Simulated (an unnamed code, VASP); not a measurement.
# What r²SCAN cost for Ba2Pb

The system is a crystal of composition Ba2Pb. A relaxation of cell and atoms at the r²SCAN+rVV10 level (6 atoms, 6×6×2 k mesh) finished in 6.4 min in the unnamed code, on 2 threads of an Intel Xeon at 2.5 GHz (Skylake/Cascade Lake).

Starting cell: 6 atoms, space group P6_3/mmc, edges of 4.462, 4.462 and 17.563 Å, angles of 90°, 90° and 120°, 50.47 Å³ per atom. Relaxation of cell and atoms, computed with the unnamed code. Settings: plane waves to 500 eV with PAW; a 6×6×2 k mesh; no spin polarisation. r²SCAN+rVV10 took 6.4 min on 2 threads of an Intel Xeon at 2.5 GHz (Skylake/Cascade Lake). Result: relaxed volume 53.83 Å³/atom, no gap.

The cell is the same as at the start above. Single point with forces, stress and fields on a grid, run with VASP 6.6.1. Settings: plane waves to 500 eV with PAW (Ba_sv, Pb_d); a 6×6×2 k mesh; no spin polarisation; PBEsol with 1 MPI rank on an Intel Xeon. Result: no gap, pressure 0.2 GPa, largest force 0.038 eV/Å.

The r²SCAN+rVV10 run was launched with `dft run input.yaml --threads 2 --pin off --max-ram 2211MiB --backend cpu --events-out ev --progress --plain --runs-dir out`.

Each time is the wall time of a single run on a shared host, where other jobs can slow it. The times of the unnamed code are those of a development build of December 2026. Results belong to these settings; their convergence is not shown here.
